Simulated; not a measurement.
How long does PBE0 take for Hf32HO64?

The system is a supercell of composition Hf32HO64 with a charge of +1 per cell. A run at the PBE0 level (97 atoms, 1×1×1 shifted k mesh) finished in 98 s, on one NVIDIA H100 GPU and 4 threads of an AMD EPYC 7R13 (Zen 3). Every run below took under five minutes.

Cell: 97 atoms, edges of 10.192, 10.353 and 10.541 Å, angles of 90°, 99.6° and 90°, 11.31 Å³ per atom. Single points with forces, populations and analysis of states, run with an electronic-structure code. Settings: a 1×1×1 shifted k mesh; no spin polarisation; symmetry off. Hardware for each run: one NVIDIA H100 GPU and 4 threads of an AMD EPYC 7R13 (Zen 3).

Method  Basis        Gap (eV)  Largest force (eV/Å)  Wall time
PBE     PAW, 420 eV  4.37      0.271                 7.6 s
r²SCAN  PAW, 500 eV  4.86      0.711                 10 s
PBE0    PAW, 420 eV  6.75      0.858                 98 s

No ratio to PBE is drawn for r²SCAN or PBE0, because of different settings or a GPU on a shared host. The gap is 2.38 eV wider with PBE0 than with PBE.

Starting cell: 97 atoms, edges of 10.192, 10.353 and 10.541 Å, angles of 90°, 99.6° and 90°, 11.31 Å³ per atom. Its atoms' positions may differ from those above. Relaxation of the atoms, computed with an electronic-structure code. Further output: populations and analysis of states. Settings: plane waves to 420 eV with PAW; a 1×1×1 shifted k mesh; no spin polarisation; symmetry off. HSE06 took 4.1 min on one NVIDIA GB300 GPU and 8 threads of an Arm Neoverse V2. Result: gap 6.02 eV.

The PBE0 run was launched with:
    dft run in.yaml --threads 4 --pin off --max-ram 42750MiB --runs-dir r --events-out ev --progress --plain --backend cuda --devices 0, --max-vram 37GiB

Each time is the wall time of a single run on a host shared with other jobs, which makes it rough. Other jobs may have used the GPU too. The program was a development build of December 2026, and later builds may differ in speed. Gaps lie between the cell's highest filled and lowest empty level on the k mesh. Results belong to these settings; their convergence is not shown here.
